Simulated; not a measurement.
# TaH3O4: results and run times by method

TaH3O4 has 8 atoms, and is taken here as neutral and with spin multiplicity 1. A run at the CCSD(T)/def2-TZVP level (182 basis functions) took 97 s, on 4 threads of an Arm Neoverse V1, building on an earlier run. Every run below took under five minutes.

Neighbour distances: Ta–O 1.90 to 1.94 Å, O–O 1.48 Å, Ta–H 1.78 Å, O–H 0.97 Å. Single points, computed with an electronic-structure code. Settings: def2-TZVP (182 functions); no search from other starts; core potential; started from an earlier run. Hardware for each run: 4 threads of an Arm Neoverse V1.

| Method | Energy (hartree) | Correlation energy (hartree) | HOMO–LUMO gap (eV) | Wall time | Notes |
| --- | --- | --- | --- | --- | --- |
| LDA | −357.71373 | – | 3.70 | 1.0 s |  |
| PBE-D4 | −359.69292 | – | 3.72 | 1.6 s |  |
| B97M-V | −359.86610 | – | 4.26 | 6.5 s |  |
| r²SCAN-D4 | −359.84593 | – | 4.12 | 3.2 s |  |
| HF | −357.78132 | – | 13.82 | 1.1 s |  |
| B3LYP-D4 | −359.97871 | – | 5.61 | 2.1 s |  |
| ωB97M-V | −359.77236 | – | 10.71 | 8.0 s |  |
| ωB97X-V | −359.80873 | – | 10.82 | 7.0 s |  |
| PBE-QIDH | −359.45383 | – | – | 4.0 s | 4 frozen orbitals |
| RPA@PBE | −359.64148 | −1.95919 | – | 4.2 s | 4 frozen orbitals |
| CCSD(T) | −359.14564 | −1.36432 | – | 97 s | 4 frozen orbitals |

No ratio to PBE-D4 is drawn for the higher levels, because of a start from an earlier run.

The CCSD(T) run was launched with `dft run in.yaml --threads 4 --pin off --events-out ev --progress --plain --max-ram 3916MiB`.

Each time is the wall time of a single run on a shared host, where other jobs can slow it. The program was a development build of December 2026, and later builds may differ in speed. The results hold for the settings shown, and need not be converged.
